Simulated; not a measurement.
# Ag4Br3Cl: results and run times by method

The system is a crystal of composition Ag4Br3Cl. A run at the HSE06 level (8 atoms, 6×6×4 k mesh) needed 25 min, on 4 threads of an Intel Xeon at 2.5 GHz (Skylake/Cascade Lake).

Starting cell: 8 atoms, space group C2/m, edges of 4.048, 7.011 and 7.011 Å, angles of 99.6°, 90° and 106.8°, 23.45 Å³ per atom. Relaxations of cell and atoms, run with an electronic-structure code. Settings: no spin polarisation. Each one ran with 4 threads of an Intel Xeon at 2.5 GHz (Skylake/Cascade Lake).
- PBE (plane waves to 420 eV with PAW; 8×8×4 mesh; also fields on a grid): 3.6 min; relaxed volume 24.21 Å³/atom, gap 0.72 eV
- PBEsol (plane waves to 420 eV with PAW; 10×10×6 mesh): 9.5 min; relaxed volume 22.18 Å³/atom, gap 0.53 eV
- r²SCAN (plane waves to 500 eV with PAW; 8×8×4 mesh; also fields on a grid): 7.2 min; relaxed volume 23.47 Å³/atom, gap 1.31 eV

No ratio to PBE is drawn for r²SCAN, since the runs differ in settings.

Another cell: 8 atoms, space group C2/m, edges of 3.981, 6.872 and 6.878 Å, angles of 99.5°, 90° and 106.8°, 22.18 Å³ per atom. Single points with forces, stress and bands on a path, run with an electronic-structure code. Settings: plane waves to 420 eV with PAW; no spin polarisation. Each run used 4 threads of an Intel Xeon at 2.5 GHz (Skylake/Cascade Lake).
- PBEsol (10×10×6 mesh; also fields on a grid): 97 s; gap 0.53 eV, pressure 0.0 GPa, largest force 0.002 eV/Å
- HSE06 (6×6×4 mesh): 25 min; gap 2.06 eV, pressure 4.0 GPa, largest force 0.022 eV/Å

No ratio is drawn from the two times, since the runs differ in settings.

The HSE06 run was launched with `dft run input.yaml --threads 4 --pin off --max-ram 10240MiB --backend cpu --events-out ev --progress --plain --runs-dir out`.

Times are wall-clock times, each measured once on a host shared with other jobs, which makes it rough. The program was a development build of December 2026, and later builds may differ in speed. Gaps are read on the k mesh, which can miss the band edges. Results belong to these settings; their convergence is not shown here.
